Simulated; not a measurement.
# Timings for GaSiOF2: HF and r²SCAN

GaSiOF2 has 5 atoms, and is taken here as neutral and with spin multiplicity 2. A run at the r²SCAN-D4/def2-SVP level (92 basis functions) finished in 2.3 s, on 2 threads of an Intel Xeon Platinum 8488C (Sapphire Rapids). Every run below took under ten seconds.

Neighbour distances: Ga–Si 2.70 Å, Ga–F 2.23 Å, Si–F 1.75 to 1.81 Å, Si–O 1.51 Å. Single points, computed with an electronic-structure code. Settings: unrestricted. Hardware for each run: 2 threads of an Intel Xeon Platinum 8488C (Sapphire Rapids).
- r²SCAN-D4 (def2-SVP, 92 functions; no search from other starts): 2.3 s; energy −2488.63807 hartree
- HF (STO-3G, 42 functions): 9.0 s; energy −2456.43912 hartree

No ratio is drawn from the two times, since the runs differ in settings. ⟨S²⟩ of the unrestricted determinant reaches 1.74, against 0.75 for a pure spin state.

The r²SCAN-D4/def2-SVP run was launched with `dft run input.yaml --threads 2 --pin off --max-ram 4350MiB --events-out events.jsonl --progress --plain --runs-dir runs`.

Each time is the wall time of a single run on a shared host, where other jobs can slow it. The program was a development build of December 2026, and later builds may differ in speed. Unless noted, its times include a search for a lower state from other starts. Results belong to these settings; their convergence is not shown here.
